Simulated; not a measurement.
What PBEsol and HSE06 cost for La8Al7CO24

The system is a supercell of composition La8Al7CO24 with a charge of +1 per cell. A run at the HSE06 level (40 atoms, 1×1×1 shifted k mesh) finished in 31 s, on one NVIDIA H100 GPU and 2 threads of an AMD EPYC 7R13 (Zen 3). Every run below took under a minute.

Cell: 40 atoms, edges of 7.544 Å, angles of 90°, 10.73 Å³ per atom. Single point with forces, populations, fields on a grid and analysis of states, run with an electronic-structure code. Settings: plane waves to 420 eV with PAW; a 1×1×1 shifted k mesh; no spin polarisation; symmetry off. HSE06 took 31 s on one NVIDIA H100 GPU and 2 threads of an AMD EPYC 7R13 (Zen 3). Result: gap 5.24 eV, largest force 0.855 eV/Å.

The forces show that the atoms are well away from equilibrium.

Starting cell: 40 atoms, edges of 7.544 Å, angles of 90°, 10.73 Å³ per atom. Its atoms' positions may differ from those above. Relaxation of the atoms, run with an electronic-structure code. Further output: populations. Settings: plane waves to 420 eV with PAW; a 1×1×1 shifted k mesh; no spin polarisation; symmetry off. PBEsol took 31 s on one NVIDIA H100 GPU and 2 threads of an AMD EPYC 7R13 (Zen 3). Result: gap 3.48 eV.

The HSE06 run was launched with:
    dft run in.yaml --threads 2 --pin off --max-ram 30400MiB --runs-dir r --events-out ev --progress --plain --backend cuda --devices 0, --max-vram 18GiB

Times are wall-clock times, each measured once on a shared host, where other jobs can slow it. Other jobs may have used the GPU too. The program was a development build of December 2026, and later builds may differ in speed. Gaps lie between the cell's highest filled and lowest empty level on the k mesh. The 1×1×1 mesh is coarse, and a denser one would cost more. The results hold for the settings shown, and need not be converged.
